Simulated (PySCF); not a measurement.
# C3H3N3 at 2 levels of theory: results, times and hardware

C3H3N3 (SMILES c1cnnnc1) has 9 atoms, and is taken here as neutral and with spin multiplicity 1. An NMR calculation at the PBE0/pcSseg-1 level (117 basis functions) needed 8.0 s in PySCF, on 1 thread of an Arm Neoverse V1. Every run below took under a minute.

Neighbour distances: N–N 1.29 Å, C–N 1.33 Å, C–C 1.39 Å, C–H 1.08 Å. NMR calculation with field gradients, computed with PySCF 2.14.0 (with in-house routines). Settings: pcSseg-1 (117 functions); density fitting. PBE0 took 8.0 s on 1 thread of an Arm Neoverse V1. Result: mean C shielding 43.4 ppm, mean H shielding 23.09 ppm, HOMO–LUMO gap 5.24 eV.

Another geometry was used too. Neighbour distances: N–N 1.31 Å, C–N 1.33 Å, C–C 1.39 Å, C–H 1.09 Å. Single point, computed with PySCF 2.14.0 (with in-house routines). Settings: ma-def2-TZVP (228 functions); density fitting. ωB97X-D3(BJ) took 15 s on 1 thread of an Arm Neoverse N1. Result: energy −280.49454 hartree, HOMO–LUMO gap 10.15 eV, dipole 5.10 D.

Each time is the wall time of a single run on a host shared with other jobs, which makes it rough. Results belong to these settings; their convergence is not shown here.
